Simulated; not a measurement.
# What r²SCAN and CCSD(T) cost for C7H7O

C7H7O (SMILES C=Cc1cccc[o+]1) has 15 atoms, and is taken here with a charge of +1 and with spin multiplicity 1. A run at the CCSD(T)/def2-SVP level (147 basis functions) took 59 s, on 4 threads of an Arm Neoverse N1. Every run below took under a minute.

Neighbour distances: C–O 1.32 to 1.33 Å, C–C 1.34 to 1.44 Å, C–H 1.09 Å. Single points, run with an electronic-structure code. Each one ran with 4 threads of an Arm Neoverse N1.
- MP2 (def2-TZVPP, 346 functions; 8 frozen orbitals): 17 s; energy −345.17900 hartree, correlation energy −1.30207 hartree
- CCSD(T) (def2-SVP, 147 functions; 8 frozen orbitals): 59 s; energy −344.65823 hartree, correlation energy −1.16793 hartree

No ratio is drawn from the two times, since the runs differ in settings.

Another geometry was used too. Neighbour distances: C–O 1.31 to 1.33 Å, C–C 1.34 to 1.44 Å, C–H 1.08 Å. Single point, computed with an electronic-structure code. Settings: def2-SVP (147 functions); no search from other starts. r²SCAN-D4 took 3.6 s on 4 threads of an Arm Neoverse N1. Result: energy −345.43401 hartree.

The CCSD(T)/def2-SVP run was launched with `dft run input.yaml --threads 4 --pin off --max-ram 7830MiB --events-out events.jsonl --progress --plain --runs-dir runs`.

Each time is the wall time of a single run on a host shared with other jobs, which makes it rough. The times of the program are those of a development build of December 2026. Unless noted, its times include a search for a lower state from other starts. The results hold for the settings shown, and need not be converged.
